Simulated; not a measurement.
Timings for BeNi2Si: PBE and r²SCAN

The system is a crystal of composition BeNi2Si. A relaxation of cell and atoms at the r²SCAN level (4 atoms, 14×14×14 k mesh) needed 63 s, on 1 thread of an Intel Xeon Platinum 8375C (Ice Lake).

Starting cell: 4 atoms, space group Fm-3m, edges of 3.850 Å, angles of 60°, 10.09 Å³ per atom. Relaxations of cell and atoms, computed with an electronic-structure code. Settings: a 14×14×14 k mesh; no spin polarisation.

Method  Basis        Relaxed volume (Å³/atom)  Gap (eV)  Wall time  Hardware
PBE     PAW, 420 eV  10.08                     none      26 s       1 thread, Arm Neoverse V1
r²SCAN  PAW, 500 eV  9.79                      none      63 s       1 thread, Intel Xeon Platinum 8375C (Ice Lake)

No cost ratio is given, since the runs differ in hardware and settings.

The r²SCAN run was launched with:
    dft run input.yaml --threads 1 --pin off --max-ram 2560MiB --backend cpu --events-out ev --progress --plain --runs-dir out

Each time is the wall time of a single run on a host shared with other jobs, which makes it rough. The times of the program are those of a development build of December 2026. The results hold for the settings shown, and need not be converged.
